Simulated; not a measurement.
The cost of calculations on C5H4Cl3F3O2Ti

C5H4Cl3F3O2Ti (SMILES CC1=CC(C(F)(F)F)=[O+][Ti-]([Cl])([Cl])([Cl])[O]1) has 18 atoms, and is taken here as neutral and with spin multiplicity 1. A run at the CCSD(T)/def2-TZVPP level (556 basis functions) took 99 s, on one NVIDIA H100 GPU and 10 threads of an AMD EPYC 7R13 (Zen 3). Every run below took under five minutes.

Neighbour distances include: Ti–Cl 2.19 to 2.21 Å, Ti–O 1.93 to 2.06 Å, C–F 1.33 Å, C–O 1.25 to 1.28 Å. Single points, run with an electronic-structure code. Each run used one NVIDIA H100 GPU and 10 threads of an AMD EPYC 7R13 (Zen 3).

Method     Basis                       Energy (hartree)  Correlation energy (hartree)  HOMO–LUMO gap (eV)  Dipole (D)  Wall time  Notes
LDA        def2-TZVPP (556 functions)  −2862.43700       –                             2.81                –           2.4 s
revPBE-D4  def2-TZVPP (556 functions)  −2873.10174       –                             2.89                –           2.3 s
B97M-V     def2-TZVPP (556 functions)  −2872.89176       –                             3.22                –           3.1 s
r²SCAN-D4  def2-TZVPP (556 functions)  −2873.19709       –                             3.17                5.97        2.9 s      also forces
HSE06-D4   def2-TZVPP (556 functions)  −2872.21754       –                             4.05                –           2.7 s
PBE0-D4    def2-TZVPP (556 functions)  −2872.27819       –                             4.82                –           2.5 s
ωB97X-V    def2-TZVPP (556 functions)  −2873.04123       –                             9.06                –           3.6 s
B2PLYP     def2-TZVPP (556 functions)  −2872.61921       –                             –                   –           4.0 s      30 frozen orbitals
MP2        def2-QZVPP (993 functions)  −2870.51338       −3.24607                      –                   –           7.0 s      30 frozen orbitals
RPA@PBE    def2-TZVPP (556 functions)  −2871.58167       −4.63564                      –                   –           4.2 s      30 frozen orbitals
CCSD(T)    def2-TZVPP (556 functions)  −2870.37078       −3.18404                      –                   –           99 s       30 frozen orbitals

No ratio to LDA/def2-TZVPP is drawn for the higher levels, because of different settings or a GPU on a shared host.

The CCSD(T)/def2-TZVPP run was launched with:
    dft run in.yaml --threads 10 --pin off --events-out ev --progress --plain --max-ram 110592MiB --backend cuda --devices 0, --max-vram 75GiB

Each time is the wall time of a single run on a host shared with other jobs, which makes it rough. The times of the program are those of a development build of December 2026. Unless noted, its times include a search for a lower state from other starts. Results belong to these settings; their convergence is not shown here.
